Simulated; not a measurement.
What PBE and CCSD(T) cost for SnH3OF

SnH3OF has 6 atoms, and is taken here with a charge of +1 and with spin multiplicity 2. A run at the CCSD(T)/def2-QZVPP level (286 basis functions) took 53 s, on one NVIDIA H100 GPU and 2 threads of an AMD EPYC 7R13 (Zen 3). Every run below took under a minute.

Neighbour distances: Sn–F 1.92 Å, Sn–O 1.95 Å, Sn–H 1.69 to 1.70 Å, O–H 0.96 Å. Single points, computed with an electronic-structure code. Settings: unrestricted; core potential.

Method     Basis                       Energy (hartree)  Correlation energy (hartree)  Wall time  Hardware                                            Notes
PBE-D4     def2-TZVPP (154 functions)  −390.70999        –                             6.5 s      2 threads, AMD EPYC 7R13 (Zen 3)
r²SCAN-D4  def2-TZVPP (154 functions)  −390.88423        –                             10 s       2 threads, AMD EPYC 7R13 (Zen 3)
B3LYP-D4   def2-TZVPP (154 functions)  −390.95229        –                             5.5 s      2 threads, AMD EPYC 7R13 (Zen 3)
PBE0-D4    def2-TZVPP (154 functions)  −390.69982        –                             6.0 s      2 threads, AMD EPYC 7R13 (Zen 3)
ωB97M-V    def2-TZVPP (154 functions)  −390.76057        –                             25 s       2 threads, AMD EPYC 7R13 (Zen 3)
B2PLYP     def2-TZVPP (154 functions)  −390.54984        –                             11 s       2 threads, AMD EPYC 7R13 (Zen 3)                    6 frozen orbitals
CCSD(T)    def2-TZVPP (154 functions)  −389.94310        −0.80029                      19 s       1 × NVIDIA H100 + 2 threads, AMD EPYC 7R13 (Zen 3)  6 frozen orbitals
CCSD(T)    def2-QZVPP (286 functions)  −390.18582        −1.03114                      53 s       1 × NVIDIA H100 + 2 threads, AMD EPYC 7R13 (Zen 3)  6 frozen orbitals

No ratio to PBE-D4/def2-TZVPP is drawn for the higher levels, because of different hardware or settings or searches for a lower state.

Another geometry was used too. Neighbour distances: Sn–F 1.90 Å, Sn–O 2.27 Å, Sn–H 1.68 Å, O–H 0.99 Å. Single points, run with an electronic-structure code. Settings: def2-TZVP (130 functions); unrestricted; core potential. Hardware for each run: 1 thread of an Intel Xeon Platinum 8488C (Sapphire Rapids).

Method  Energy (hartree)  Correlation energy (hartree)  Wall time  Notes
PBE     −390.71171        –                             7.8 s
HF      −389.17631        –                             9.9 s
MP2     −389.92327        −0.74696                      13 s       6 frozen orbitals

No ratio to PBE is drawn for MP2, because of searches for a lower state.

The CCSD(T)/def2-QZVPP run was launched with:
    dft run in.yaml --threads 2 --pin off --events-out ev --progress --plain --max-ram 32768MiB --backend cuda --devices 0, --max-vram 18GiB

Each time is the wall time of a single run on a host shared with other jobs, which makes it rough. Other jobs may have used the GPU too. The program was a development build of December 2026, and later builds may differ in speed. Unless noted, its times include a search for a lower state from other starts. Results belong to these settings; their convergence is not shown here.
